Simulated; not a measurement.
# Timings for C2H5AlCl2: HF and r²SCAN

C2H5AlCl2 (SMILES [CH3][Al]([Cl])[CH2]Cl) has 10 atoms, and is taken here as neutral and with spin multiplicity 1. A run at the r²SCAN-D4/def2-SVP level (107 basis functions) finished in 1.4 s, on 2 threads of an Intel Xeon 6975P-C (Granite Rapids). Every run below took under ten seconds.

Neighbour distances: Al–Cl 2.02 Å, C–Cl 1.80 Å, Al–C 1.99 to 2.03 Å, C–H 1.09 Å. Single points, computed with an electronic-structure code. Hardware for each run: 2 threads of an Intel Xeon 6975P-C (Granite Rapids).
- r²SCAN-D4 (def2-SVP, 107 functions; no search from other starts): 1.4 s; energy −1241.56776 hartree, HOMO–LUMO gap 4.89 eV
- HF (STO-3G, 42 functions): 0.14 s; energy −1226.02554 hartree

No cost ratio is given, since the runs differ in settings.

The r²SCAN-D4/def2-SVP run was launched with `dft run input.yaml --threads 2 --pin off --max-ram 5220MiB --events-out events.jsonl --progress --plain --runs-dir runs`.

Each time is the wall time of a single run on a host shared with other jobs, which makes it rough. The times of the program are those of a development build of December 2026. Unless noted, its times include a search for a lower state from other starts. The results hold for the settings shown, and need not be converged.
